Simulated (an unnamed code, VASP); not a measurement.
The cost of calculations on Ca3Mg5O8

The system is a periodic cell of composition Ca3Mg5O8. A run at the r²SCAN level (64 atoms, 1×1×1 shifted k mesh) needed 82 min in VASP, with 1 MPI rank on an Intel Xeon Platinum 8488C (Sapphire Rapids).

Cell: 64 atoms, space group P1, edges of 8.911 Å, angles of 90°, 11.05 Å³ per atom. Single points with forces, stress and fields on a grid, computed with VASP 6.6.1. Settings: a 1×1×1 shifted k mesh; no spin polarisation; symmetry off.

Method  Basis                       Gap (eV)  Pressure (GPa)  Largest force (eV/Å)  Wall time  Hardware
PBEsol  PAW (Ca_sv, Mg, O), 600 eV  5.00      0.0             0.067                 46 min     1 MPI rank, Intel Xeon Platinum 8259CL (Cascade Lake)
r²SCAN  PAW (Ca_sv, Mg, O), 660 eV  5.87      0.5             0.263                 82 min     1 MPI rank, Intel Xeon Platinum 8488C (Sapphire Rapids)

No ratio is drawn from the two times, since the runs differ in hardware and settings. The time of r²SCAN includes a first step with PBE, which took 40 min.

The cell is the same as above. Single point with forces, populations and analysis of states, computed with the unnamed code. Settings: plane waves to 500 eV with PAW; a 1×1×1 shifted k mesh; no spin polarisation; symmetry off. r²SCAN result: gap 5.91 eV, largest force 0.147 eV/Å.

Each step of the r²SCAN (VASP) run was launched with:
    mpirun -np 1 vasp_std > vasp.out

Each time is the wall time of a single run on a host shared with other jobs, which makes it rough. The unnamed code was a development build of December 2026. Gaps are read on the k mesh, which can miss the band edges. The 1×1×1 mesh is coarse, and a denser one would cost more. Results belong to these settings; their convergence is not shown here.
